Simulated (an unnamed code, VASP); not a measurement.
# The cost of calculations on AlBSb2

The system is a crystal of composition AlBSb2. A run at the HSE06 level (8 atoms, 4×4×4 k mesh) needed 3.8 min in the unnamed code, on 4 threads of an Arm Neoverse V1.

Cell: 8 atoms, space group I-42d, edges of 6.917 Å, angles of 130.6°, 130.6° and 72.5°, 23.32 Å³ per atom. Single points with forces, stress and bands on a path, computed with the unnamed code. Settings: no spin polarisation. Each run used 4 threads of an Arm Neoverse V1.

| Method | Basis | k mesh | Gap (eV) | Pressure (GPa) | Largest force (eV/Å) | Wall time | Notes |
| --- | --- | --- | --- | --- | --- | --- | --- |
| PBE | PAW, 420 eV | 6×6×6 | 0.65 | 1.1 | 0.099 | 16 s |  |
| r²SCAN | PAW, 500 eV | 6×6×6 | 0.85 | 0.0 | 0.000 | 18 s | also fields on a grid |
| HSE06 | PAW, 420 eV | 4×4×4 | 1.21 | −0.8 | 0.085 | 3.8 min |  |
| PBE0 | PAW, 420 eV | 4×4×4 | 1.84 | −0.9 | 0.079 | 3.9 min | also fields on a grid |

No ratio to PBE is drawn for r²SCAN, HSE06 or PBE0, since the runs differ in settings.

Starting cell: 8 atoms, space group I-42d, edges of 6.948 Å, angles of 130.5°, 130.5° and 72.6°, 23.69 Å³ per atom. Relaxation of cell and atoms, run with VASP 6.6.1. Settings: plane waves to 550 eV with PAW (Al, B, Sb); a 6×6×6 k mesh; no spin polarisation. Result: relaxed volume 23.41 Å³/atom, gap 0.85 eV.

The HSE06 run was launched with `dft run input.yaml --threads 4 --pin off --max-ram 6451MiB --backend cpu --events-out ev --progress --plain --runs-dir out`.

Each time is the wall time of a single run on a shared host, where other jobs can slow it. The unnamed code was a development build of December 2026, and later builds may differ in speed. Gaps are read on the k mesh, which can miss the band edges. Results belong to these settings; their convergence is not shown here.
